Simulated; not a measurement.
# LiH2OCl: results and run times by method

The system is a crystal of composition LiH2OCl. A run at the r²SCAN level (20 atoms, 4×4×3 k mesh) took 38 s, on 1 thread of an Intel Xeon Platinum 8375C (Ice Lake). Every run below took under a minute.

Cell: 20 atoms, space group Cmcm, edges of 5.422, 5.422 and 7.659 Å, angles of 90°, 90° and 90.6°, 11.26 Å³ per atom. Single points with forces, stress, populations and field gradients, computed with an electronic-structure code. Settings: a 4×4×3 k mesh; no spin polarisation. Each one ran with 1 thread of an Intel Xeon Platinum 8375C (Ice Lake).

| Method | Basis | Gap (eV) | Pressure (GPa) | Largest force (eV/Å) | Wall time | Notes |
| --- | --- | --- | --- | --- | --- | --- |
| PBE | PAW, 420 eV | 5.46 | 0.6 | 0.005 | 19 s |  |
| r²SCAN | PAW, 500 eV | 6.12 | −1.3 | 0.523 | 38 s | also fields on a grid |

No cost ratio is given, since the runs differ in settings.

The r²SCAN run was launched with `dft run input.yaml --threads 1 --pin off --max-ram 2560MiB --backend cpu --events-out ev --progress --plain --runs-dir out`.

Times are wall-clock times, each measured once on a host shared with other jobs, which makes it rough. The times of the program are those of a development build of December 2026. Gaps are read on the k mesh, which can miss the band edges. The results hold for the settings shown, and need not be converged.
